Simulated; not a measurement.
# SnPH2O: results and run times by method

SnPH2O has 5 atoms, and is taken here with a charge of +1 and with spin multiplicity 3, which need not be its ground state. A run at the r²SCAN-D4/def2-SVP level (68 basis functions) needed 8.2 s, on 1 thread of an Intel Xeon at 2.5 GHz (Skylake/Cascade Lake). Every run below took under a minute.

Neighbour distances: Sn–P 2.96 Å, Sn–O 2.17 Å, P–O 1.59 Å, P–H 1.43 Å. No bond of normal length joins SnPHO and H, which come within 2.27 Å. Single points, computed with an electronic-structure code. Settings: unrestricted. Each one ran with 1 thread of an Intel Xeon at 2.5 GHz (Skylake/Cascade Lake).

| Method | Basis | Energy (hartree) | Wall time | Notes |
| --- | --- | --- | --- | --- |
| r²SCAN-D4 | def2-SVP (68 functions) | −631.56516 | 8.2 s | no search from other starts; core potential |
| HF | STO-3G (43 functions) | −6374.91504 | 35 s |  |

No cost ratio is given, since the runs differ in settings. ⟨S²⟩ of the unrestricted determinant reaches 2.77, against 2.00 for a pure spin state. A busy host probably lengthened the run of HF/STO-3G.

The r²SCAN-D4/def2-SVP run was launched with `dft run input.yaml --threads 1 --pin off --max-ram 2610MiB --events-out events.jsonl --progress --plain --runs-dir runs`.

Times are wall-clock times, each measured once on a shared host, where other jobs can slow it. The program was a development build of December 2026, and later builds may differ in speed. Unless noted, its times include a search for a lower state from other starts. The results hold for the settings shown, and need not be converged.
